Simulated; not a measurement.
C11H21AuS: results and run times by method

C11H21AuS (SMILES C=CCCCCCCCCC[S][Au]) has 34 atoms, and is taken here as neutral and with spin multiplicity 3, which need not be its ground state. A run at the PBE0-D4/def2-SVP level (309 basis functions) needed 29 s, on 4 threads of an Arm Neoverse V2.

Neighbour distances: Au–S 2.27 Å, C–S 1.83 Å, C–C 1.34 to 1.54 Å, C–H 1.10 to 1.11 Å. Single points, computed with an electronic-structure code. Settings: def2-SVP (309 functions); unrestricted; no search from other starts; core potential. Each one ran with 4 threads of an Arm Neoverse V2.

Method   Energy (hartree)  Wall time  Notes
PBE-D4   −964.53641        14 s       started from an earlier run
PBE0-D4  −964.59753        29 s

No ratio is drawn from the two times, since the runs differ in settings.

The PBE0-D4 run was launched with:
    dft run in.yaml --threads 4 --pin off --events-out ev --progress --plain --max-ram 6963MiB

Times are wall-clock times, each measured once on a shared host, where other jobs can slow it. The program was a development build of December 2026, and later builds may differ in speed. Results belong to these settings; their convergence is not shown here.
